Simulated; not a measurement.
C4H6Mg: results and run times by method

C4H6Mg has 11 atoms, and is taken here as neutral and with spin multiplicity 1. A run at the r²SCAN-D4/def2-SVP level (104 basis functions) needed 1.7 s, on 2 threads of an Intel Xeon at 2.7 GHz. Every run below took under ten seconds.

Neighbour distances: Mg–C 2.11 to 2.55 Å, C–C 1.21 to 1.46 Å, Mg–H 1.66 Å, C–H 1.09 Å. Single points, computed with an electronic-structure code. Hardware for each run: 2 threads of an Intel Xeon at 2.7 GHz.

Method     Basis                     Energy (hartree)  Wall time  Notes
r²SCAN-D4  def2-SVP (104 functions)  −355.70775        1.7 s      no search from other starts
HF         STO-3G (35 functions)     −350.11800        0.16 s

No cost ratio is given, since the runs differ in settings.

The r²SCAN-D4/def2-SVP run was launched with:
    dft run input.yaml --threads 2 --pin off --max-ram 4350MiB --events-out events.jsonl --progress --plain --runs-dir runs

Each time is the wall time of a single run on a host shared with other jobs, which makes it rough. The program was a development build of December 2026, and later builds may differ in speed. Unless noted, its times include a search for a lower state from other starts. The results hold for the settings shown, and need not be converged.
